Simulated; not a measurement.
The cost of calculations on W7Si

The system is a crystal of composition W7Si. A run at the r²SCAN level (8 atoms, 10×10×4 k mesh) took 26 s, on 1 thread of an Intel Xeon 6975P-C (Granite Rapids). Every run below took under a minute.

Cell: 8 atoms, space group P4/mmm, edges of 3.195, 3.195 and 12.283 Å, angles of 90°, 15.68 Å³ per atom. Single points with forces and stress, computed with an electronic-structure code. Settings: no spin polarisation. Each one ran with 1 thread of an Intel Xeon 6975P-C (Granite Rapids).

Method  Basis        k mesh   Gap (eV)  Pressure (GPa)  Largest force (eV/Å)  Wall time
PBE     PAW, 420 eV  6×6×2    none      0.0             0.064                 4.6 s
r²SCAN  PAW, 500 eV  10×10×4  none      −4.6            0.112                 26 s

No cost ratio is given, since the runs differ in settings.

The r²SCAN run was launched with:
    dft run input.yaml --threads 1 --pin off --max-ram 2560MiB --backend cpu --events-out ev --progress --plain --runs-dir out

Times are wall-clock times, each measured once on a host shared with other jobs, which makes it rough. The times of the program are those of a development build of December 2026. The results hold for the settings shown, and need not be converged.
